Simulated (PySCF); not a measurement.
# The cost of calculations on C3H7FOSi

C3H7FOSi (SMILES C=C(CF)O[SiH3]) has 13 atoms, and is taken here as neutral and with spin multiplicity 1. An NMR calculation at the B3LYP/pcSseg-1 level (144 basis functions) took 11 s in PySCF, on 1 thread of an Arm Neoverse V1. Every run below took under a minute.

Neighbour distances include: Si–O 1.68 Å, C–F 1.36 Å, C–O 1.35 Å, C–C 1.33 to 1.50 Å. NMR calculations, computed with PySCF 2.14.0 (with in-house routines). Settings: pcSseg-1 (144 functions); density fitting. Each one ran with 1 thread of an Arm Neoverse V1.
- KT3: 19 s; mean C shielding 77.7 ppm, mean H shielding 26.68 ppm, HOMO–LUMO gap 5.08 eV
- PBE: 18 s; mean C shielding 68.5 ppm, mean H shielding 26.38 ppm, HOMO–LUMO gap 5.09 eV
- B3LYP: 11 s; mean C shielding 66.6 ppm, mean H shielding 26.70 ppm, HOMO–LUMO gap 6.76 eV

On like hardware and at like settings, B3LYP took about 0.63 times as long as PBE. A ratio under one can come from fewer iterations or a quieter host.

Times are wall-clock times, each measured once on a shared host, where other jobs can slow it. Results belong to these settings; their convergence is not shown here.
